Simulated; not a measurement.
# The cost of calculations on C2H2S

C2H2S has 5 atoms, and is taken here as neutral and with spin multiplicity 1. A run at the CCSD(T)/def2-TZVPP level (132 basis functions) finished in 6.5 s, on 2 threads of an Arm Neoverse V2. Every run below took under ten seconds.

Neighbour distances: C–S 1.69 to 1.80 Å, C–C 1.49 Å, C–H 1.09 Å. Single points, run with an electronic-structure code. Settings: def2-TZVPP (132 functions). Hardware for each run: 2 threads of an Arm Neoverse V2.
- PBE-D4: 0.80 s; energy −475.25673 hartree
- r²SCAN-D4: 1.7 s; energy −475.44835 hartree
- B3LYP-D4: 0.95 s; energy −475.54441 hartree
- PBE0-D4: 1.0 s; energy −475.28927 hartree, HOMO–LUMO gap 4.69 eV
- ωB97M-V: 3.3 s; energy −475.46888 hartree
- CCSD(T) (7 frozen orbitals): 6.5 s; energy −474.87770 hartree, correlation energy −0.53391 hartree

At the same numerical settings on the same kind of machine, ωB97M-V took about 1.9 times as long as r²SCAN-D4, and CCSD(T) about 3.8 times. No ratio to r²SCAN-D4 is drawn for B3LYP-D4, because of a very short run.

The CCSD(T) run was launched with `dft run in.yaml --threads 2 --pin off --events-out ev --progress --plain --max-ram 4352MiB`.

Each time is the wall time of a single run on a host shared with other jobs, which makes it rough. The program was a development build of December 2026, and later builds may differ in speed. Unless noted, its times include a search for a lower state from other starts. The results hold for the settings shown, and need not be converged.
